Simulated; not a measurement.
# Timings for SiH3OF3: PBE, CCSD(T) and more

SiH3OF3 has 8 atoms, and is taken here as neutral and with spin multiplicity 1. A run at the CCSD(T)/def2-TZVPP level (208 basis functions) needed 97 s, on 4 threads of an Arm Neoverse V1. Every run below took under five minutes.

Neighbour distances: Si–F 1.58 to 1.92 Å, Si–O 1.77 Å, Si–H 1.46 Å, O–H 0.96 to 1.14 Å. The geometry comes from a search for a transition state. Single points, computed with an electronic-structure code. Each one ran with 4 threads of an Arm Neoverse V1.

| Method | Basis | Energy (hartree) | Correlation energy (hartree) | HOMO–LUMO gap (eV) | Wall time | Notes |
| --- | --- | --- | --- | --- | --- | --- |
| BLYP-D4 | def2-TZVPP (208 functions) | −666.37284 | – | – | 1.6 s |  |
| PBE-D4 | def2-TZVPP (208 functions) | −665.89184 | – | – | 1.4 s |  |
| B97M-V | def2-TZVPP (208 functions) | −666.19123 | – | – | 6.0 s |  |
| r²SCAN-D4 | def2-TZVPP (208 functions) | −666.22360 | – | – | 3.1 s |  |
| HF | STO-3G (32 functions) | −655.28594 | – | – | 0.10 s |  |
| B3LYP-D4 | def2-TZVPP (208 functions) | −666.43166 | – | – | 2.1 s |  |
| PBE0-D4 | def2-TZVPP (208 functions) | −665.91686 | – | 10.20 | 2.0 s |  |
| ωB97M-V | def2-TZVPP (208 functions) | −666.28929 | – | – | 6.0 s |  |
| PBE-QIDH | def2-TZVPP (208 functions) | −665.79224 | – | – | 3.5 s | 9 frozen orbitals |
| MP2 | def2-QZVPP (388 functions) | −665.48051 | −1.25380 | – | 12 s | 9 frozen orbitals |
| RPA@PBE | def2-TZVPP (208 functions) | −665.86198 | −1.73343 | – | 3.4 s | 9 frozen orbitals |
| CCSD(T) | def2-TZVPP (208 functions) | −665.39056 | −1.19132 | – | 97 s | 9 frozen orbitals |

At the same numerical settings on the same kind of machine, PBE-QIDH/def2-TZVPP took about 2.5 times as long as PBE-D4/def2-TZVPP, RPA@PBE/def2-TZVPP about 2.4 times and CCSD(T)/def2-TZVPP about 69 times. No ratio to PBE-D4/def2-TZVPP is drawn for MP2/def2-QZVPP, since the runs differ in settings.

The CCSD(T)/def2-TZVPP run was launched with `dft run in.yaml --threads 4 --pin off --events-out ev --progress --plain --max-ram 9574MiB`.

Each time is the wall time of a single run on a shared host, where other jobs can slow it. The program was a development build of December 2026, and later builds may differ in speed. Unless noted, its times include a search for a lower state from other starts. Results belong to these settings; their convergence is not shown here.
